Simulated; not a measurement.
How long does HSE06 take for Mo17S37?

The system is a supercell of composition Mo17S37. A run at the HSE06 level (54 atoms, 1×1×1 shifted k mesh) took 16 s, on one NVIDIA H100 GPU and 2 threads of an AMD EPYC 7R13 (Zen 3), building on an earlier run.

Cell: 54 atoms, edges of 9.367, 9.367 and 12.083 Å, angles of 90°, 90° and 120°, 17.00 Å³ per atom. Single points with forces, run with an electronic-structure code. Settings: a 1×1×1 shifted k mesh; no spin polarisation. Hardware for each run: one NVIDIA H100 GPU and 2 threads of an AMD EPYC 7R13 (Zen 3).

Method  Basis                         Gap (eV)  Largest force (eV/Å)  Wall time  Notes
PBE     PAW (an earlier set), 550 eV  0.69      0.004                 7.6 s
r²SCAN  PAW (an earlier set), 500 eV  0.77      0.235                 15 s
HSE06   PAW (an earlier set), 420 eV  –         0.610                 16 s       started from an earlier run; also populations and analysis of states

No ratio to PBE is drawn for r²SCAN or HSE06, since the runs differ in settings. At one k point in this cell, the results of HSE06 may be off.

Each time is the wall time of a single run on a shared host, where other jobs can slow it. Other jobs may have used the GPU too. The program was a development build of December 2026, and later builds may differ in speed. Gaps lie between the cell's highest filled and lowest empty level on the k mesh. The 1×1×1 mesh is coarse, and a denser one would cost more. The results hold for the settings shown, and need not be converged.
